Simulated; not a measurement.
# WH6F: results and run times by method

WH6F has 8 atoms, and is taken here as neutral and with spin multiplicity 2. A geometry optimisation at the B3LYP-D4/def2-SVP level (76 basis functions) finished in 91 s, on 2 threads of an Arm Neoverse V1. Every run below took under five minutes.

Neighbour distances at the start: W–H 1.68 to 1.83 Å. No bond of normal length joins WH6 and F, which come within 2.10 Å. Geometry optimisation, computed with an electronic-structure code. Settings: def2-SVP (76 functions); unrestricted; core potential. B3LYP-D4 took 91 s on 2 threads of an Arm Neoverse V1. Result: energy −170.36087 hartree, dipole 1.89 D.

Neighbour distances at the start: W–H 1.68 to 1.83 Å. No bond of normal length joins WH6 and F, which come within 2.09 Å. Geometry optimisation, run with an electronic-structure code. Settings: def2-SVP (76 functions); unrestricted; core potential. PBE-D4 took 88 s on 2 threads of an Arm Neoverse V1. Result: energy −170.25559 hartree, dipole 1.10 D.

The B3LYP-D4 run was launched with `dft run input.yaml --threads 2 --pin off --max-ram 3072MiB --backend cpu --events-out ev --progress --plain --runs-dir out`.

Each time is the wall time of a single run on a shared host, where other jobs can slow it. The program was a development build of December 2026, and later builds may differ in speed. Unless noted, its times include a search for a lower state from other starts. The results hold for the settings shown, and need not be converged.
